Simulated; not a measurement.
# C3H4F2O2: results and run times by method

C3H4F2O2 (SMILES FC1(F)OCCO1) has 11 atoms, and is taken here as neutral and with spin multiplicity 1. A run at the r²SCAN-D4/def2-SVP level (118 basis functions) needed 2.4 s, on 2 threads of an Arm Neoverse V1. Every run below took under ten seconds.

Neighbour distances: C–F 1.35 Å, C–O 1.35 to 1.42 Å, C–C 1.53 Å, C–H 1.09 to 1.10 Å. Single points, run with an electronic-structure code. Each one ran with 2 threads of an Arm Neoverse V1.
- r²SCAN-D4 (def2-SVP, 118 functions; no search from other starts): 2.4 s; energy −466.28291 hartree
- HF (STO-3G, 39 functions): 0.20 s; energy −458.34426 hartree

No cost ratio is given, since the runs differ in settings.

The r²SCAN-D4/def2-SVP run was launched with `dft run input.yaml --threads 2 --pin off --max-ram 4350MiB --events-out events.jsonl --progress --plain --runs-dir runs`.

Each time is the wall time of a single run on a shared host, where other jobs can slow it. The times of the program are those of a development build of December 2026. Unless noted, its times include a search for a lower state from other starts. Results belong to these settings; their convergence is not shown here.
